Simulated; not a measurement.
# K2SnBr6: results and run times by method

The system is a crystal of composition K2SnBr6. A relaxation of cell and atoms at the r²SCAN+rVV10 level (9 atoms, 4×4×4 k mesh) finished in 55 s, on 4 threads of an Arm Neoverse V1. Every run below took under a minute.

Starting cell: 9 atoms, space group Fm-3m, edges of 7.446 Å, angles of 120°, 120° and 90°, 32.44 Å³ per atom. Relaxation of cell and atoms, run with an electronic-structure code. Settings: plane waves to 500 eV with PAW; a 4×4×4 k mesh; no spin polarisation. r²SCAN+rVV10 took 55 s on 4 threads of an Arm Neoverse V1. Result: relaxed volume 32.07 Å³/atom, gap 1.48 eV.

Starting cell: 9 atoms, space group I4/mmm, edges of 7.509 Å, angles of 119.4°, 119.4° and 91°, 33.53 Å³ per atom. Relaxation of cell and atoms, computed with an electronic-structure code. Settings: plane waves to 420 eV with PAW; a 4×4×4 k mesh; no spin polarisation. PBEsol took 22 s on 4 threads of an Arm Neoverse V1. Result: relaxed volume 32.44 Å³/atom, gap 1.05 eV.

The r²SCAN+rVV10 run was launched with `dft run input.yaml --threads 4 --pin off --max-ram 4608MiB --backend cpu --events-out ev --progress --plain --runs-dir out`.

Times are wall-clock times, each measured once on a host shared with other jobs, which makes it rough. The times of the program are those of a development build of December 2026. Gaps are read on the k mesh, which can miss the band edges. The results hold for the settings shown, and need not be converged.
